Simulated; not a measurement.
# How long does r²SCAN take for Al2SnAsH2?

Al2SnAsH2 has 6 atoms, and is taken here as neutral and with spin multiplicity 2. A run at the r²SCAN-D4/def2-SVP level (104 basis functions) took 6.0 s, on 2 threads of an Intel Xeon Platinum 8259CL (Cascade Lake).

Neighbour distances include: Al–Sn 2.56 to 2.85 Å, Al–As 2.34 to 2.40 Å, Al–Al 2.60 Å, Sn–H 1.92 Å. Single points, computed with an electronic-structure code. Settings: unrestricted. Hardware for each run: 2 threads of an Intel Xeon Platinum 8259CL (Cascade Lake).
- r²SCAN-D4 (def2-SVP, 104 functions; no search from other starts; core potential): 6.0 s; energy −2935.83859 hartree
- HF (STO-3G, 65 functions): 14 s; energy −8651.69239 hartree

No ratio is drawn from the two times, since the runs differ in settings.

The r²SCAN-D4/def2-SVP run was launched with `dft run input.yaml --threads 2 --pin off --max-ram 4350MiB --events-out events.jsonl --progress --plain --runs-dir runs`.

Times are wall-clock times, each measured once on a shared host, where other jobs can slow it. The times of the program are those of a development build of December 2026. Unless noted, its times include a search for a lower state from other starts. The results hold for the settings shown, and need not be converged.
